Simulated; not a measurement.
# How long does CCSD(T) take for CH7InN2O?

CH7InN2O has 12 atoms, and is taken here as neutral and with spin multiplicity 1. A run at the CCSD(T)/def2-SVP level (117 basis functions) needed 26 s, on 2 threads of an AMD EPYC 7R43 (Zen 3). Every run below took under a minute.

Neighbour distances include: In–O 2.01 Å, In–N 2.11 to 2.44 Å, In–C 2.72 Å, C–N 1.43 to 1.50 Å. Single points, computed with an electronic-structure code. Settings: core potential. Each one ran with 2 threads of an AMD EPYC 7R43 (Zen 3).
- MP2 (def2-TZVPP, 272 functions; 8 frozen orbitals): 10 s; energy −416.15913 hartree, correlation energy −1.14551 hartree
- CCSD(T) (def2-SVP, 117 functions; 8 frozen orbitals): 26 s; energy −415.56810 hartree, correlation energy −0.83853 hartree

No cost ratio is given, since the runs differ in settings.

Another geometry was used too. Neighbour distances include: In–O 1.95 Å, In–N 2.12 to 2.52 Å, In–C 2.66 Å, C–N 1.43 to 1.48 Å. Single point, run with an electronic-structure code. Settings: def2-SVP (117 functions); no search from other starts; core potential. r²SCAN-D4 took 3.6 s on 2 threads of an AMD EPYC 7R43 (Zen 3). Result: energy −416.94564 hartree, HOMO–LUMO gap 4.72 eV.

The CCSD(T)/def2-SVP run was launched with `dft run input.yaml --threads 2 --pin off --max-ram 5220MiB --events-out events.jsonl --progress --plain --runs-dir runs`.

Times are wall-clock times, each measured once on a host shared with other jobs, which makes it rough. The times of the program are those of a development build of December 2026. Unless noted, its times include a search for a lower state from other starts. The results hold for the settings shown, and need not be converged.
